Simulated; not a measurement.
# CHCl2Si2: results and run times by method

CHCl2Si2 (SMILES [Si]=C(Cl)[SiH]Cl) has 6 atoms, and is taken here as neutral and with spin multiplicity 2. A run at the r²SCAN-D4/def2-SVP level (91 basis functions) needed 5.4 s, on 2 threads of an Arm Neoverse V2. Every run below took under ten seconds.

Neighbour distances: Si–Cl 2.06 Å, C–Cl 1.78 Å, Si–C 1.81 to 1.83 Å, Si–H 1.45 Å. Single points, computed with an electronic-structure code. Settings: unrestricted. Each run used 2 threads of an Arm Neoverse V2.
- r²SCAN-D4 (def2-SVP, 91 functions; no search from other starts): 5.4 s; energy −1537.38857 hartree
- HF (STO-3G, 42 functions): 1.8 s; energy −1518.29382 hartree

No cost ratio is given, since the runs differ in settings. ⟨S²⟩ of the unrestricted determinant reaches 1.31, against 0.75 for a pure spin state.

The r²SCAN-D4/def2-SVP run was launched with `dft run input.yaml --threads 2 --pin off --max-ram 4350MiB --events-out events.jsonl --progress --plain --runs-dir runs`.

Times are wall-clock times, each measured once on a host shared with other jobs, which makes it rough. The times of the program are those of a development build of December 2026. Unless noted, its times include a search for a lower state from other starts. The results hold for the settings shown, and need not be converged.
